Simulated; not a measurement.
# C4H12Cu4 at 3 levels of theory: results, times and hardware

C4H12Cu4 has 20 atoms, and is taken here with a charge of +1 and with spin multiplicity 2. A run at the PBE-QIDH/def2-TZVP level (376 basis functions) took 2.4 min, on 4 threads of an Arm Neoverse V2, building on an earlier run. Every run below took under five minutes.

Neighbour distances: Cu–Cu 2.33 to 3.29 Å, Cu–C 2.01 to 2.04 Å, Cu–H 2.02 Å, C–H 1.11 to 1.12 Å. Single points, run with an electronic-structure code. Settings: def2-TZVP (376 functions); unrestricted; no search from other starts. Each run used 4 threads of an Arm Neoverse V2.

| Method | Energy (hartree) | Wall time | Notes |
| --- | --- | --- | --- |
| PBE-D4 | −6720.47775 | 43 s | started from an earlier run |
| PBE0-D4 | −6720.45000 | 92 s |  |
| PBE-QIDH | −6719.24344 | 2.4 min | 40 frozen orbitals; started from an earlier run |

No ratio to PBE-D4 is drawn for PBE0-D4 or PBE-QIDH, because of different settings or a start from an earlier run.

The PBE-QIDH run was launched with `dft run in.yaml --threads 4 --pin off --events-out ev --progress --plain --max-ram 6963MiB`.

Times are wall-clock times, each measured once on a shared host, where other jobs can slow it. The program was a development build of December 2026, and later builds may differ in speed. The results hold for the settings shown, and need not be converged.
